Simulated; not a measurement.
# C2H9BO2Si at 4 levels of theory: results, times and hardware

C2H9BO2Si (SMILES COBO[SiH2]C) has 15 atoms, and is taken here as neutral and with spin multiplicity 1. A run at the CCSD(T)/def2-SVP level (133 basis functions) took 21 s, on 4 threads of an Arm Neoverse V1. Every run below took under a minute.

Neighbour distances include: Si–O 1.69 Å, Si–C 1.86 Å, C–O 1.40 Å, B–O 1.35 to 1.36 Å. Single points, computed with an electronic-structure code. Each one ran with 4 threads of an Arm Neoverse V1.

| Method | Basis | Energy (hartree) | Correlation energy (hartree) | HOMO–LUMO gap (eV) | Dipole (D) | Wall time | Notes |
| --- | --- | --- | --- | --- | --- | --- | --- |
| PBE0 | def2-SVPD (202 functions) | −545.86796 | – | 9.10 | 0.74 | 5.4 s | also forces |
| MP2 | def2-TZVPP (323 functions) | −545.63302 | −1.04314 | – | – | 7.2 s | 10 frozen orbitals |
| CCSD(T) | def2-SVP (133 functions) | −545.10426 | −0.92096 | – | – | 21 s | 10 frozen orbitals |

No ratio to PBE0/def2-SVPD is drawn for MP2/def2-TZVPP or CCSD(T)/def2-SVP, since the runs differ in settings.

Another geometry was used too. Neighbour distances include: Si–O 1.63 Å, Si–C 1.90 Å, C–O 1.40 Å, B–O 1.33 to 1.35 Å. Single point, computed with an electronic-structure code. Settings: def2-SVP (133 functions); no search from other starts. r²SCAN-D4 took 1.8 s on 4 threads of an Arm Neoverse V1. Result: energy −546.09372 hartree.

The CCSD(T)/def2-SVP run was launched with `dft run input.yaml --threads 4 --pin off --max-ram 7830MiB --events-out events.jsonl --progress --plain --runs-dir runs`.

Each time is the wall time of a single run on a host shared with other jobs, which makes it rough. The times of the program are those of a development build of December 2026. Unless noted, its times include a search for a lower state from other starts. The results hold for the settings shown, and need not be converged.
